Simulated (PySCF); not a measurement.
# The cost of calculations on SiH2F3

SiH2F3 has 6 atoms, and is taken here as neutral and with spin multiplicity 2. A run at the CCSD(T)/def2-TZVPP level (163 basis functions) needed 11 min in PySCF, on 2 threads of an AMD EPYC 9R45 (Zen 5).

Neighbour distances: Si–F 1.58 to 1.61 Å, H–H 0.75 Å. No bond of normal length joins SiF3 and H2, which come within 2.83 Å. The geometry comes from a search for a transition state. Single points, run with PySCF 2.14.0. Settings: def2-TZVPP (163 functions); unrestricted; density fitting.

| Method | Energy (hartree) | Correlation energy (hartree) | Dipole (D) | Wall time | Hardware | Notes |
| --- | --- | --- | --- | --- | --- | --- |
| PBE-D4 | −590.01032 | – | 0.61 | 9.9 s | 2 threads, Intel Xeon Platinum 8488C (Sapphire Rapids) |  |
| SVWN5 | −587.37604 | – | 0.65 | 6.3 s | 2 threads, Intel Xeon Platinum 8488C (Sapphire Rapids) |  |
| r²SCAN-D4 | −590.29557 | – | 0.60 | 19 s | 2 threads, Intel Xeon Platinum 8488C (Sapphire Rapids) |  |
| B3LYP-D4 | −590.46989 | – | 0.69 | 8.7 s | 2 threads, Intel Xeon Platinum 8488C (Sapphire Rapids) |  |
| PBE0-D4 | −590.02926 | – | 0.64 | 1.7 min | 2 threads, Intel Xeon Platinum 8488C (Sapphire Rapids) |  |
| ωB97M-V | −590.34473 | – | 0.69 | 41 s | 2 threads, Intel Xeon Platinum 8488C (Sapphire Rapids) |  |
| B2PLYP | −590.16574 | – | – | 77 s | 2 threads, Intel Xeon Platinum 8488C (Sapphire Rapids) | 8 frozen orbitals |
| MP2 | −589.51012 | −0.88414 | – | 21 s | 2 threads, Intel Xeon Platinum 8488C (Sapphire Rapids) | 8 frozen orbitals |
| CCSD(T) | −589.54554 | −0.91956 | – | 11 min | 2 threads, AMD EPYC 9R45 (Zen 5) | 8 frozen orbitals |

With matching settings and hardware, ωB97M-V took about 4.1 times as long as PBE-D4, B2PLYP about 7.8 times and MP2 about 2.1 times. No ratio to PBE-D4 is drawn for CCSD(T), since the runs differ in hardware. MP2 gives 96 % of the correlation energy of CCSD(T).

The CCSD(T) run was launched with `python input.py`.

Each time is the wall time of a single run on a host shared with other jobs, which makes it rough. Results belong to these settings; their convergence is not shown here.
